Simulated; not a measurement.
How long does B2GP-PLYP take for C7H12?

C7H12 (SMILES CC#CCCCC) has 19 atoms, and is taken here as neutral and with spin multiplicity 3, which need not be its ground state. A run at the B2GP-PLYP/pcseg-2 level (378 basis functions) finished in 11 s, on one NVIDIA H100 GPU and 2 threads of an AMD EPYC 7R13 (Zen 3). Every run below took under a minute.

Neighbour distances: C–C 1.20 to 1.53 Å, C–H 1.09 to 1.10 Å. Single point with forces, computed with an electronic-structure code. Settings: pcseg-2 (378 functions); unrestricted. B2GP-PLYP (7 frozen orbitals) took 11 s on one NVIDIA H100 GPU and 2 threads of an AMD EPYC 7R13 (Zen 3). Result: energy −273.46636 hartree.

Another geometry was used too. Neighbour distances: C–C 1.50 to 1.90 Å. No bond of normal length joins its 14 pieces, which come within 1.37 Å. The geometry need not be a minimum. Single point, run with an electronic-structure code. Settings: aug-cc-pVTZ (598 functions); unrestricted. ωB97 took 30 s on one NVIDIA H100 GPU and 2 threads of an AMD EPYC 7R13 (Zen 3). Result: energy −273.13877 hartree.

The B2GP-PLYP/pcseg-2 run was launched with:
    dft run in.yaml --threads 2 --pin off --events-out ev --progress --plain --max-ram 32768MiB --backend cuda --devices 0, --max-vram 18GiB

Each time is the wall time of a single run on a shared host, where other jobs can slow it. Other jobs may have used the GPU too. The times of the program are those of a development build of December 2026. Unless noted, its times include a search for a lower state from other starts. The results hold for the settings shown, and need not be converged.
